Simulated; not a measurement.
# Timings for GdCd3: PBE and r²SCAN

The system is a crystal of composition GdCd3. A relaxation of cell and atoms at the r²SCAN level (8 atoms, 6×6×8 k mesh) took 4.6 min, on 4 threads of an Arm Neoverse V1.

Starting cell: 8 atoms, space group P6_3/mmc, edges of 6.648, 6.648 and 4.960 Å, angles of 90°, 90° and 120°, 23.73 Å³ per atom. Relaxations of cell and atoms, run with an electronic-structure code. Further output: populations. Settings: spin-polarised.
- PBE (plane waves to 420 eV with PAW; 9×9×8 mesh): 12 min on 1 thread of an Arm Neoverse V2; relaxed volume 24.45 Å³/atom, no gap, net moment 14.56 μB
- r²SCAN (plane waves to 500 eV with PAW; 6×6×8 mesh): 4.6 min on 4 threads of an Arm Neoverse V1; relaxed volume 23.65 Å³/atom, no gap, net moment 14.93 μB

No cost ratio is given, since the runs differ in hardware and settings.

The r²SCAN run was launched with `dft run input.yaml --threads 4 --pin off --max-ram 8192MiB --backend cpu --events-out ev --progress --plain --runs-dir out`.

Times are wall-clock times, each measured once on a shared host, where other jobs can slow it. The program was a development build of December 2026, and later builds may differ in speed. With spin, its times can include a search for a lower state. Some runs may not have reached the lowest state. The results hold for the settings shown, and need not be converged.
